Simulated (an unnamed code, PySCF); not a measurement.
# How long does CCSDT take for BeCl2?

BeCl2 has 3 atoms, and is taken here with a charge of +1 and with spin multiplicity 2. A run at the CCSDT/STO-3G level (23 basis functions) took 2.8 s in PySCF, on 1 thread of an Arm Neoverse V1.

Neighbour distances: Be–Cl 1.76 Å. Single points, computed with PySCF 2.14.0. Settings: STO-3G (23 functions); unrestricted. Hardware for each run: 1 thread of an Arm Neoverse V1.

| Method | Energy (hartree) | Correlation energy (hartree) | Wall time | Notes |
| --- | --- | --- | --- | --- |
| r²SCAN | −924.66543 | – | 6.3 s |  |
| B3LYP | −924.68114 | – | 4.5 s |  |
| M06-2X | −924.71753 | – | 6.0 s |  |
| PBE0 | −924.38930 | – | 4.2 s |  |
| B2PLYP | −924.34069 | – | 4.2 s | 10 frozen orbitals |
| MP2 | −923.41125 | −0.04346 | 0.82 s | 10 frozen orbitals |
| CISD | −923.42810 | −0.06031 | 0.76 s | 10 frozen orbitals |
| CCSD(T) | −923.43172 | −0.06393 | 0.97 s | 10 frozen orbitals |
| CCSDT | −923.43299 | −0.06520 | 2.8 s | 10 frozen orbitals |

At the same numerical settings on the same kind of machine, PBE0 took about 0.67 times as long as r²SCAN, and B2PLYP about 0.67 times. A ratio under one can come from fewer iterations or a quieter host. No ratio to r²SCAN is drawn for some of the others, because of a very short run. CCSDT lies 1.27 millihartree below CCSD(T).

Another geometry was used too. Neighbour distances: Be–Cl 1.83 Å. Single points, computed with the unnamed code. Settings: def2-TZVPP; unrestricted. Each run used 2 threads of an Intel Xeon Platinum 8488C (Sapphire Rapids).

| Method | Energy (hartree) | Correlation energy (hartree) | Notes |
| --- | --- | --- | --- |
| PBE-D4 | −934.48803 | – |  |
| r²SCAN-D4 | −934.81956 | – |  |
| B3LYP-D4 | −934.92607 | – |  |
| B2PLYP | −934.61021 | – | 10 frozen orbitals |
| CCSD(T) | −933.85921 | −0.46197 | 10 frozen orbitals |

No ratio to PBE-D4 is drawn for the higher levels, because of different settings or searches for a lower state. The T1 diagnostic reaches 0.058, so coupled cluster is less dependable here than usual.

The CCSDT/STO-3G run was launched with `OMP_NUM_THREADS=1 python job.py`.

Times are wall-clock times, each measured once on a shared host, where other jobs can slow it. The results hold for the settings shown, and need not be converged.
